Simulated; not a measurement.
# CH3MgNa at 2 levels of theory: results, times and hardware

CH3MgNa has 6 atoms, and is taken here as neutral and with spin multiplicity 1. A run at the r²SCAN-D4/def2-SVP level (62 basis functions) finished in 1.4 s, on 2 threads of an Arm Neoverse V1.

Neighbour distances include: Na–Mg 2.83 Å, Mg–C 2.03 Å, Na–C 2.87 Å, Na–H 1.57 Å. Single points, run with an electronic-structure code. Each run used 2 threads of an Arm Neoverse V1.

| Method | Basis | Energy (hartree) | Wall time | Notes |
| --- | --- | --- | --- | --- |
| r²SCAN-D4 | def2-SVP (62 functions) | −401.85037 | 1.4 s | no search from other starts |
| HF | STO-3G (26 functions) | −395.80615 | 0.08 s |  |

No cost ratio is given, since the runs differ in settings.

The r²SCAN-D4/def2-SVP run was launched with `dft run input.yaml --threads 2 --pin off --max-ram 4350MiB --events-out events.jsonl --progress --plain --runs-dir runs`.

Each time is the wall time of a single run on a host shared with other jobs, which makes it rough. The times of the program are those of a development build of December 2026. Unless noted, its times include a search for a lower state from other starts. The results hold for the settings shown, and need not be converged.
